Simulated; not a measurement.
# CH5InSe: results and run times by method

CH5InSe has 8 atoms, and is taken here with a charge of +1 and with spin multiplicity 2. A run at the PBE0/def2-TZVPD level (195 basis functions) needed 19 s, on 2 threads of an Intel Xeon Platinum 8375C (Ice Lake). Every run below took under a minute.

Neighbour distances include: In–Se 2.52 Å, In–C 2.14 Å, In–H 1.72 Å, Se–H 1.47 Å. Single point with forces, run with an electronic-structure code. Settings: def2-mTZVPP (116 functions); unrestricted; core potential. r²SCAN50-D4 took 9.0 s on 4 threads of an Arm Neoverse V1. Result: energy −2632.45438 hartree.

Another geometry was used too. Neighbour distances include: In–Se 2.53 Å, In–C 2.16 Å, In–H 1.73 Å, Se–H 1.47 Å. Single point, computed with an electronic-structure code. Settings: def2-TZVPD (195 functions); unrestricted; core potential. PBE0 took 19 s on 2 threads of an Intel Xeon Platinum 8375C (Ice Lake). Result: energy −2632.17665 hartree.

The PBE0/def2-TZVPD run was launched with `dft run input.yaml --threads 2 --pin off --max-ram 5220MiB --events-out events.jsonl --progress --plain --runs-dir runs`.

Each time is the wall time of a single run on a shared host, where other jobs can slow it. The program was a development build of December 2026, and later builds may differ in speed. Unless noted, its times include a search for a lower state from other starts. The results hold for the settings shown, and need not be converged.
